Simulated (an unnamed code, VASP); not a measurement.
What r²SCAN cost for NaP3Te2

The system is a crystal of composition NaP3Te2. A relaxation of cell and atoms at the r²SCAN+rVV10 level (6 atoms, 4×4×8 k mesh) took 56 min in VASP, with 1 MPI rank on an AMD EPYC (Zen 5).

Starting cell: 6 atoms, space group Cmmm, edges of 8.374, 8.374 and 3.008 Å, angles of 90°, 90° and 141.8°, 21.73 Å³ per atom. Relaxation of cell and atoms, computed with VASP 6.6.1. Settings: plane waves to 550 eV with PAW (Na_pv, P, Te); a 4×4×8 k mesh; no spin polarisation. r²SCAN+rVV10 took 56 min with 1 MPI rank on an AMD EPYC (Zen 5). Result: relaxed volume 22.09 Å³/atom, no gap.

The time of r²SCAN+rVV10 includes a first relaxation with PBE, which took 8.5 min.

Starting cell: 6 atoms, space group Cmmm, edges of 6.386, 6.386 and 5.124 Å, angles of 90°, 90° and 118.2°, 30.68 Å³ per atom. Relaxation of cell and atoms, computed with the unnamed code. Further output: fields on a grid. Settings: plane waves to 420 eV with PAW; a 4×4×4 k mesh; no spin polarisation; PBEsol. Result: relaxed volume 23.49 Å³/atom, no gap.

Each step of the r²SCAN+rVV10 run was launched with:
    mpirun -np 1 vasp_std > vasp.out

Times are wall-clock times, each measured once on a shared host, where other jobs can slow it. The unnamed code was a development build of December 2026. Results belong to these settings; their convergence is not shown here.
